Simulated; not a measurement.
AlHBr at 10 levels of theory: results, times and hardware

AlHBr has 3 atoms, and is taken here as neutral and with spin multiplicity 6, which need not be its ground state. A run at the CCSD(T)/def2-QZVPP level (189 basis functions) finished in 54 min, on 1 thread of an Arm Neoverse V1.

Neighbour distances: Al–Br 2.38 Å, Al–H 1.77 Å. Single points, run with an electronic-structure code.

Method   Basis                       Energy (hartree)  Correlation energy (hartree)  Wall time  Hardware                                            Notes
BLYP     def2-QZVPP (189 functions)  −2816.89909       –                             19 s       1 thread, Arm Neoverse V1                           unrestricted
PBE      def2-QZVPP (189 functions)  −2816.35859       –                             17 s       1 thread, Arm Neoverse V1                           unrestricted
B97M-V   def2-QZVPP (189 functions)  −2816.34086       –                             2.2 min    1 thread, Arm Neoverse V1                           unrestricted
r²SCAN   def2-QZVPP (189 functions)  −2816.84349       –                             71 s       1 thread, Arm Neoverse V1                           unrestricted
HF       def2-QZVPP (189 functions)  −2814.66711       –                             47 s       1 thread, Arm Neoverse V1                           unrestricted
B3LYP    def2-QZVPP (189 functions)  −2816.91741       –                             29 s       1 thread, Arm Neoverse V1                           unrestricted
PBE0     def2-QZVPP (189 functions)  −2816.46740       –                             30 s       1 thread, Arm Neoverse V1                           unrestricted
ωB97M-V  def2-QZVPP (189 functions)  −2816.68761       –                             1.7 min    1 thread, Arm Neoverse V1                           unrestricted
B2PLYP   def2-QZVPP (189 functions)  −2816.33120       –                             35 s       1 thread, Arm Neoverse V1                           19 frozen orbitals; unrestricted
CCSD(T)  def2-TZVPP (104 functions)  −2814.81463       −0.21258                      15 s       1 × NVIDIA H100 + 2 threads, AMD EPYC 7R13 (Zen 3)  19 frozen orbitals; restricted open-shell
CCSD(T)  def2-QZVPP (189 functions)  −2814.89202       −0.23203                      54 min     1 thread, Arm Neoverse V1                           19 frozen orbitals; restricted open-shell

No ratio to PBE/def2-QZVPP is drawn for the higher levels, because of different hardware or settings or searches for a lower state.

The CCSD(T)/def2-QZVPP run was launched with:
    dft run in.yaml --threads 1 --pin off --events-out ev --progress --plain --max-ram 2393MiB

Each time is the wall time of a single run on a host shared with other jobs, which makes it rough. Other jobs may have used the GPU too. The times of the program are those of a development build of December 2026. Unless noted, its times include a search for a lower state from other starts. The results hold for the settings shown, and need not be converged.
